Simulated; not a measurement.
# GeSi2H3Cl: results and run times by method

GeSi2H3Cl has 7 atoms, and is taken here as neutral and with spin multiplicity 3, which need not be its ground state. A run at the PBE0/def2-TZVPD level (213 basis functions) finished in 93 s, on 1 thread of an Intel Xeon 6975P-C (Granite Rapids).

Neighbour distances include: Ge–Cl 2.71 Å, Ge–Si 2.28 Å, Si–Cl 2.17 Å, Si–Si 2.29 Å. Single point, run with an electronic-structure code. Settings: def2-TZVPD (213 functions); unrestricted. PBE0 took 93 s on 1 thread of an Intel Xeon 6975P-C (Granite Rapids). Result: energy −3117.31052 hartree.

Another geometry was used too. Neighbour distances include: Ge–Cl 2.53 Å, Ge–Si 2.27 Å, Si–Cl 2.24 Å, Si–Si 2.28 Å. Single point, computed with an electronic-structure code. Settings: def2-SVP (101 functions); unrestricted; no search from other starts. r²SCAN-D4 took 4.8 s on 1 thread of an Intel Xeon 6975P-C (Granite Rapids). Result: energy −3117.24793 hartree.

The PBE0/def2-TZVPD run was launched with `dft run input.yaml --threads 1 --pin off --max-ram 2610MiB --events-out events.jsonl --progress --plain --runs-dir runs`.

Each time is the wall time of a single run on a host shared with other jobs, which makes it rough. The times of the program are those of a development build of December 2026. Unless noted, its times include a search for a lower state from other starts. The results hold for the settings shown, and need not be converged.
